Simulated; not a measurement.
# Timings for LiB7: PBE, CCSD(T) and more

LiB7 has 8 atoms, and is taken here with a charge of −1 and with spin multiplicity 2. A run at the CCSD(T)/def2-SVPD level (152 basis functions) needed 87 s, on 4 threads of an Arm Neoverse V1, building on an earlier run.

Neighbour distances: B–B 1.53 to 1.82 Å, Li–B 2.10 to 2.19 Å. Single points, computed with an electronic-structure code. Settings: unrestricted; no search from other starts. Each one ran with 4 threads of an Arm Neoverse V1.

| Method | Basis | Energy (hartree) | Correlation energy (hartree) | Wall time | Notes |
| --- | --- | --- | --- | --- | --- |
| PBE-D4 | def2-TZVPD (276 functions) | −181.08878 | – | 8.0 s | started from an earlier run; also forces |
| B97M-V | def2-TZVPD (276 functions) | −181.50123 | – | 24 s | started from an earlier run |
| r²SCAN-D4 | def2-TZVPD (276 functions) | −181.26206 | – | 15 s | started from an earlier run |
| HF | STO-3G (40 functions) | −177.50328 | – | 0.25 s |  |
| B3LYP-D4 | def2-TZVPD (276 functions) | −181.39424 | – | 20 s | started from an earlier run |
| PBE0-D4 | def2-TZVPD (276 functions) | −181.11164 | – | 12 s | started from an earlier run |
| ωB97X-V | def2-TZVPD (276 functions) | −181.29400 | – | 56 s | started from an earlier run |
| MP2 | def2-TZVPD (276 functions) | −180.77342 | −0.72084 | 15 s | 7 frozen orbitals; started from an earlier run |
| CCSD(T) | def2-SVPD (152 functions) | −180.54829 | −0.67881 | 87 s | 7 frozen orbitals; started from an earlier run |

No ratio to PBE-D4/def2-TZVPD is drawn for the higher levels, since the runs differ in settings. The highest filled level lies above zero in at least one run, where the extra charge is then held only by the finite basis. ⟨S²⟩ of the unrestricted determinant reaches 2.27, against 0.75 for a pure spin state.

The CCSD(T)/def2-SVPD run was launched with `dft run in.yaml --threads 4 --pin off --events-out ev --progress --plain --max-ram 4787MiB`.

Times are wall-clock times, each measured once on a host shared with other jobs, which makes it rough. The program was a development build of December 2026, and later builds may differ in speed. Results belong to these settings; their convergence is not shown here.
